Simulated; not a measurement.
# How long does r²SCAN take for CH4CaGeSi?

CH4CaGeSi has 8 atoms, and is taken here as neutral and with spin multiplicity 1. A run at the r²SCAN-D4/def2-SVP level (108 basis functions) finished in 3.0 s, on 2 threads of an Arm Neoverse V1.

Neighbour distances include: Ca–Ge 2.61 Å, Ge–Si 2.42 Å, Ca–Si 3.09 Å, Si–C 1.78 Å. Single points, computed with an electronic-structure code. Each run used 2 threads of an Arm Neoverse V1.

| Method | Basis | Energy (hartree) | Wall time | Notes |
| --- | --- | --- | --- | --- |
| r²SCAN-D4 | def2-SVP (108 functions) | −3083.97117 | 3.0 s | no search from other starts |
| HF | STO-3G (49 functions) | −3046.88481 | 0.40 s |  |

No ratio is drawn from the two times, since the runs differ in settings.

The r²SCAN-D4/def2-SVP run was launched with `dft run input.yaml --threads 2 --pin off --max-ram 4350MiB --events-out events.jsonl --progress --plain --runs-dir runs`.

Times are wall-clock times, each measured once on a shared host, where other jobs can slow it. The times of the program are those of a development build of December 2026. Unless noted, its times include a search for a lower state from other starts. The results hold for the settings shown, and need not be converged.
